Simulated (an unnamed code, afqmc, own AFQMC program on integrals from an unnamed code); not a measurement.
How long does CCSD(T) take for ScSiH3OCl?

ScSiH3OCl has 7 atoms, and is taken here as neutral and with spin multiplicity 4, which need not be its ground state. A run at the CCSD(T)/def2-TZVPP level (221 basis functions) took 3.6 min in the unnamed code, on one NVIDIA H100 GPU and 1 thread of an AMD EPYC 7R13 (Zen 3).

Neighbour distances: Sc–Cl 2.49 Å, Sc–O 2.07 Å, Si–O 1.65 Å, Si–H 1.49 to 1.51 Å. Single points, computed with the unnamed code. Settings: unrestricted. Hardware for each run: one NVIDIA H100 GPU and 1 thread of an AMD EPYC 7R13 (Zen 3).

Method   Basis                       Energy (hartree)  Correlation energy (hartree)  Wall time  Notes
PBE      def2-TZVP (168 functions)   −1586.83071       –                             38 s
r²SCAN   def2-TZVP (168 functions)   −1587.34807       –                             60 s
B3LYP    def2-TZVP (168 functions)   −1587.52741       –                             17 s
PBE0     def2-TZVP (168 functions)   −1586.91297       –                             15 s
ωB97M-V  def2-TZVP (168 functions)   −1587.32275       –                             30 s
B2PLYP   def2-TZVP (168 functions)   −1586.90869       –                             53 s       20 frozen orbitals
MP2      def2-QZVPP (380 functions)  −1585.53269       −0.58427                      51 s       20 frozen orbitals
CCSD(T)  def2-TZVPP (221 functions)  −1585.52353       −0.61534                      3.6 min    20 frozen orbitals

No ratio to PBE/def2-TZVP is drawn for the higher levels, because of different settings or searches for a lower state.

The geometry is the same as above. Single point, computed with afqmc (an in-house AFQMC program). Settings: def2-SVP (96 functions); unrestricted; 23 correlated electrons; integrals made beforehand; AFQMC/CISD (phaseless, with the CISD trial state; statistical error 0.35 millihartree) on one NVIDIA H100 GPU and 2 threads of an AMD EPYC 7R13 (Zen 3). Result: energy −1584.90692 hartree.

The CCSD(T)/def2-TZVPP run was launched with:
    dft run in.yaml --threads 1 --pin off --events-out ev --progress --plain --max-ram 15360MiB --backend cuda --devices 0, --max-vram 18GiB

Each time is the wall time of a single run on a host shared with other jobs, which makes it rough. Other jobs may have used the GPU too. The unnamed code was a development build of December 2026, and later builds may differ in speed. Unless noted, its times include a search for a lower state from other starts. Results belong to these settings; their convergence is not shown here.
